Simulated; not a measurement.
# The cost of calculations on C2H6BBe

C2H6BBe (SMILES [BeH][CH]BC) has 10 atoms, and is taken here as neutral and with spin multiplicity 2. A run at the CCSD(T)/def2-SVP level (81 basis functions) needed 19 s, on 1 thread of an Arm Neoverse V1.

Neighbour distances include: B–C 1.52 to 1.58 Å, Be–C 1.66 Å, C–H 1.10 Å, B–H 1.21 Å. Single points, computed with an electronic-structure code. Settings: unrestricted. Each one ran with 1 thread of an Arm Neoverse V1.
- PBE0 (def2-TZVPD, 187 functions; also forces): 12 s; energy −119.21814 hartree, dipole 0.71 D
- MP2 (def2-TZVPP, 196 functions; 3 frozen orbitals): 7.2 s; energy −119.03300 hartree, correlation energy −0.48789 hartree
- CCSD(T) (def2-SVP, 81 functions; 3 frozen orbitals): 19 s; energy −118.84877 hartree, correlation energy −0.43436 hartree

No ratio to PBE0/def2-TZVPD is drawn for MP2/def2-TZVPP or CCSD(T)/def2-SVP, since the runs differ in settings.

Another geometry was used too. Neighbour distances include: B–C 1.50 to 1.60 Å, Be–C 1.68 Å, C–H 1.09 Å, B–H 1.18 Å. Single point, computed with an electronic-structure code. Settings: def2-SVP (81 functions); unrestricted; no search from other starts. r²SCAN-D4 took 3.6 s on 1 thread of an Arm Neoverse V1. Result: energy −119.17050 hartree.

The CCSD(T)/def2-SVP run was launched with `dft run input.yaml --threads 1 --pin off --max-ram 2610MiB --events-out events.jsonl --progress --plain --runs-dir runs`.

Each time is the wall time of a single run on a shared host, where other jobs can slow it. The times of the program are those of a development build of December 2026. Unless noted, its times include a search for a lower state from other starts. The results hold for the settings shown, and need not be converged.
